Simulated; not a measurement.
# C5H10Si: results and run times by method

C5H10Si (SMILES C#CC([SiH3])CC) has 16 atoms, and is taken here as neutral and with spin multiplicity 1. A run at the CCSD(T)/def2-SVP level (138 basis functions) finished in 29 s, on 2 threads of an Intel Xeon Platinum 8259CL (Cascade Lake). Every run below took under a minute.

Neighbour distances: Si–C 1.91 Å, C–C 1.21 to 1.54 Å, Si–H 1.49 to 1.50 Å, C–H 1.07 to 1.11 Å. Single points, run with an electronic-structure code. Each run used 2 threads of an Intel Xeon Platinum 8259CL (Cascade Lake).
- MP2 (def2-TZVPP, 337 functions; 10 frozen orbitals): 16 s; energy −485.06661 hartree, correlation energy −0.95707 hartree
- CCSD(T) (def2-SVP, 138 functions; 10 frozen orbitals): 29 s; energy −484.68135 hartree, correlation energy −0.88688 hartree

No cost ratio is given, since the runs differ in settings.

Another geometry was used too. Neighbour distances: Si–C 1.92 Å, C–C 1.20 to 1.53 Å, Si–H 1.46 to 1.47 Å, C–H 1.05 to 1.10 Å. Single point, run with an electronic-structure code. Settings: def2-SVP (138 functions); no search from other starts. r²SCAN-D4 took 3.3 s on 2 threads of an Intel Xeon Platinum 8259CL (Cascade Lake). Result: energy −485.57778 hartree, HOMO–LUMO gap 6.62 eV.

The CCSD(T)/def2-SVP run was launched with `dft run input.yaml --threads 2 --pin off --max-ram 5220MiB --events-out events.jsonl --progress --plain --runs-dir runs`.

Each time is the wall time of a single run on a host shared with other jobs, which makes it rough. The times of the program are those of a development build of December 2026. Unless noted, its times include a search for a lower state from other starts. The results hold for the settings shown, and need not be converged.
